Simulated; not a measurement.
How long does r²SCAN take for C2BO?

C2BO (SMILES [O-]C1=C=B1) has 4 atoms, and is taken here with a charge of −1 and with spin multiplicity 1. A run at the r²SCAN-D4/def2-SVPD level (83 basis functions) took 4.8 s, on 1 thread of an AMD EPYC (Zen 3).

Neighbour distances: C–O 1.24 Å, C–C 1.63 Å, B–C 1.40 to 1.45 Å. Single points, run with an electronic-structure code. Each one ran with 1 thread of an AMD EPYC (Zen 3).

Method     Basis                     Energy (hartree)  Wall time  Notes
r²SCAN-D4  def2-SVPD (83 functions)  −175.94850        4.8 s      no search from other starts
HF         STO-3G (20 functions)     −172.61860        0.57 s

No ratio is drawn from the two times, since the runs differ in settings. A busy host probably lengthened the run of r²SCAN-D4/def2-SVPD.

The r²SCAN-D4/def2-SVPD run was launched with:
    dft run input.yaml --threads 1 --pin off --max-ram 2610MiB --events-out events.jsonl --progress --plain --runs-dir runs

Each time is the wall time of a single run on a host shared with other jobs, which makes it rough. The program was a development build of December 2026, and later builds may differ in speed. Unless noted, its times include a search for a lower state from other starts. The results hold for the settings shown, and need not be converged.
